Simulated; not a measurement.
Timings for CH4MgO: HF and r²SCAN

CH4MgO (SMILES C=[O+][MgH2-]) has 7 atoms, and is taken here as neutral and with spin multiplicity 1. A run at the r²SCAN-D4/def2-SVP level (66 basis functions) finished in 3.3 s, on 1 thread of an Intel Xeon at 2.5 GHz (Skylake/Cascade Lake). Every run below took under ten seconds.

Neighbour distances: Mg–O 2.10 Å, C–O 1.20 Å, Mg–H 1.63 to 1.65 Å, C–H 1.10 Å. Single points, run with an electronic-structure code. Hardware for each run: 1 thread of an Intel Xeon at 2.5 GHz (Skylake/Cascade Lake).

Method     Basis                    Energy (hartree)  Wall time  Notes
r²SCAN-D4  def2-SVP (66 functions)  −315.49635        3.3 s      no search from other starts
HF         STO-3G (23 functions)    −310.58780        0.43 s

No cost ratio is given, since the runs differ in settings.

The r²SCAN-D4/def2-SVP run was launched with:
    dft run input.yaml --threads 1 --pin off --max-ram 2610MiB --events-out events.jsonl --progress --plain --runs-dir runs

Each time is the wall time of a single run on a shared host, where other jobs can slow it. The program was a development build of December 2026, and later builds may differ in speed. Unless noted, its times include a search for a lower state from other starts. Results belong to these settings; their convergence is not shown here.
